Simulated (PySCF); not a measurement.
# C7H10Si: results and run times by method

C7H10Si (SMILES [SiH3]CC12C=CC3C1C32) has 18 atoms, and is taken here as neutral and with spin multiplicity 1. A TDDFT calculation at the PBE0/def2-SVPD level (244 basis functions) needed 48 s in PySCF, on 1 thread of an Arm Neoverse V1. Every run below took under a minute.

Neighbour distances: Si–C 1.91 Å, C–C 1.33 to 1.52 Å, Si–H 1.46 to 1.47 Å, C–H 1.07 to 1.09 Å. TDDFT calculations with polarisability, run with PySCF 2.14.0 (with in-house routines). Settings: density fitting. Hardware for each run: 1 thread of an Arm Neoverse V1.

| Method | Basis | Lowest singlet excitation (eV) | HOMO–LUMO gap (eV) | Wall time | Notes |
| --- | --- | --- | --- | --- | --- |
| B97-D | STO-3G (54 functions) | 7.01 | 5.63 | 10 s | 6 singlets |
| PBE0 | def2-SVPD (244 functions) | 5.43 | 6.36 | 48 s | 6 singlets and 2 triplets |

No cost ratio is given, since the runs differ in settings.

Each time is the wall time of a single run on a host shared with other jobs, which makes it rough. The results hold for the settings shown, and need not be converged.
